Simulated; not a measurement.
How long does CCSD(T) take for CH6BFSSi?

CH6BFSSi has 11 atoms, and is taken here as neutral and with spin multiplicity 1. A run at the CCSD(T)/def2-TZVPP level (261 basis functions) needed 41 s, on 4 threads of an AMD EPYC 9R45 (Zen 5). Every run below took under a minute.

Neighbour distances include: Si–S 2.24 Å, Si–F 1.60 Å, C–S 1.81 Å, B–S 2.03 Å. Single points, computed with an electronic-structure code. Each one ran with 4 threads of an AMD EPYC 9R45 (Zen 5).

Method        Basis                       Energy (hartree)  Correlation energy (hartree)  HOMO–LUMO gap (eV)  Dipole (D)  Wall time  Notes
LDA           def2-TZVPP (261 functions)  −850.40097        –                             4.51                –           0.55 s
revPBE-D4     def2-TZVPP (261 functions)  −854.08617        –                             4.64                –           0.80 s
B97M-V        def2-TZVPP (261 functions)  −854.04920        –                             5.07                –           2.8 s
r²SCAN-D4     def2-TZVPP (261 functions)  −854.11236        –                             5.09                3.01        1.6 s      also forces
CAM-B3LYP-D4  def2-TZVPP (261 functions)  −854.20035        –                             8.84                –           1.4 s
HSE06-D4      def2-TZVPP (261 functions)  −853.78809        –                             5.79                –           1.4 s
PBE0-D4       def2-TZVPP (261 functions)  −853.81127        –                             6.55                –           1.2 s
PBE-QIDH      def2-TZVPP (261 functions)  −853.61087        –                             –                   –           2.0 s      13 frozen orbitals
MP2           def2-QZVPP (491 functions)  −853.02577        −0.91200                      –                   –           8.0 s      13 frozen orbitals
RPA@PBE       def2-TZVPP (261 functions)  −853.43264        −1.41108                      –                   –           1.9 s      13 frozen orbitals
CCSD(T)       def2-TZVPP (261 functions)  −853.01464        −0.92902                      –                   –           41 s       13 frozen orbitals

With matching settings and hardware, PBE-QIDH/def2-TZVPP took about 0.71 times as long as B97M-V/def2-TZVPP, RPA@PBE/def2-TZVPP about 0.68 times and CCSD(T)/def2-TZVPP about 15 times. A ratio under one can come from fewer iterations or a quieter host. No ratio to B97M-V/def2-TZVPP is drawn for MP2/def2-QZVPP, since the runs differ in settings.

The CCSD(T)/def2-TZVPP run was launched with:
    dft run in.yaml --threads 4 --pin off --events-out ev --progress --plain --max-ram 10444MiB

Each time is the wall time of a single run on a shared host, where other jobs can slow it. The times of the program are those of a development build of December 2026. Unless noted, its times include a search for a lower state from other starts. Results belong to these settings; their convergence is not shown here.
